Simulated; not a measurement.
# Ba3Sr3Sb2N2: results and run times by method

The system is a crystal of composition Ba3Sr3Sb2N2. A run at the r²SCAN level (20 atoms, 5×5×3 k mesh) took 3.2 min, on 1 thread of an Arm Neoverse V1. Every run below took under five minutes.

Cell: 20 atoms, space group P6_3/mmc, edges of 7.547, 7.547 and 12.717 Å, angles of 90°, 90° and 120°, 31.36 Å³ per atom. Single points with forces, stress, populations and field gradients, computed with an electronic-structure code. Settings: a 5×5×3 k mesh; no spin polarisation. Hardware for each run: 1 thread of an Arm Neoverse V1.

| Method | Basis | Gap (eV) | Pressure (GPa) | Largest force (eV/Å) | Wall time | Notes |
| --- | --- | --- | --- | --- | --- | --- |
| PBE | PAW, 420 eV | 0.75 | −0.7 | 0.206 | 94 s |  |
| r²SCAN | PAW, 500 eV | 1.04 | −1.2 | 0.236 | 3.2 min | also fields on a grid |

No cost ratio is given, since the runs differ in settings.

The r²SCAN run was launched with `dft run input.yaml --threads 1 --pin off --max-ram 2560MiB --backend cpu --events-out ev --progress --plain --runs-dir out`.

Times are wall-clock times, each measured once on a host shared with other jobs, which makes it rough. The times of the program are those of a development build of December 2026. Gaps are read on the k mesh, which can miss the band edges. The results hold for the settings shown, and need not be converged.
